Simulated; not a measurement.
# La16Si16 at 2 levels of theory: results, times and hardware

The system is a supercell of composition La16Si16. A relaxation of the atoms at the r²SCAN level (32 atoms, 3×3×3 k mesh) needed 8.9 min, on 8 threads of an Intel Xeon 6975P-C (Granite Rapids). Every run below took under ten minutes.

Starting cell: 32 atoms, edges of 10.061, 10.061 and 10.443 Å, angles of 110.6°, 110.6° and 105.7°, 25.86 Å³ per atom. Relaxation of the atoms, computed with an electronic-structure code. Settings: plane waves to 500 eV with PAW; a 3×3×3 k mesh; no spin polarisation. r²SCAN took 8.9 min on 8 threads of an Intel Xeon 6975P-C (Granite Rapids). Result: no gap.

Another structure of this composition, at the start: 32 atoms, edges of 9.614, 9.720 and 9.720 Å, angles of 86.4°, 71.8° and 71.8°, 25.60 Å³ per atom. Relaxation of the atoms, run with an electronic-structure code. Settings: plane waves to 420 eV with PAW; a 3×2×2 shifted k mesh; no spin polarisation. PBE took 2.5 min on 8 threads of an Intel Xeon Platinum 8488C (Sapphire Rapids). Result: no gap.

The r²SCAN run was launched with `dft run input.yaml --threads 8 --pin off --max-ram 14336MiB --backend cpu --events-out ev --progress --plain --runs-dir out`.

Each time is the wall time of a single run on a host shared with other jobs, which makes it rough. The program was a development build of December 2026, and later builds may differ in speed. Results belong to these settings; their convergence is not shown here.
